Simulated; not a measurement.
# The cost of calculations on K2H2O2

K2H2O2 has 6 atoms, and is taken here as neutral and with spin multiplicity 3, which need not be its ground state. A run at the PBE0-D4/def2-TZVP level (140 basis functions) needed 8.5 s, on 4 threads of an Arm Neoverse V1. Every run below took under a minute.

Neighbour distances: K–K 3.47 Å, K–O 2.45 Å, O–H 0.96 Å. Single points, computed with an electronic-structure code. Settings: def2-TZVP (140 functions); unrestricted; no search from other starts. Hardware for each run: 4 threads of an Arm Neoverse V1.

| Method | Energy (hartree) | Wall time | Notes |
| --- | --- | --- | --- |
| PBE-D4 | −1350.94577 | 6.0 s | started from an earlier run |
| r²SCAN-D4 | −1351.38305 | 14 s | started from an earlier run |
| PBE0-D4 | −1351.01543 | 8.5 s |  |

No ratio to PBE-D4 is drawn for r²SCAN-D4 or PBE0-D4, because of different settings or a start from an earlier run.

The PBE0-D4 run was launched with `dft run in.yaml --threads 4 --pin off --events-out ev --progress --plain --max-ram 3916MiB`.

Each time is the wall time of a single run on a host shared with other jobs, which makes it rough. The program was a development build of December 2026, and later builds may differ in speed. The results hold for the settings shown, and need not be converged.
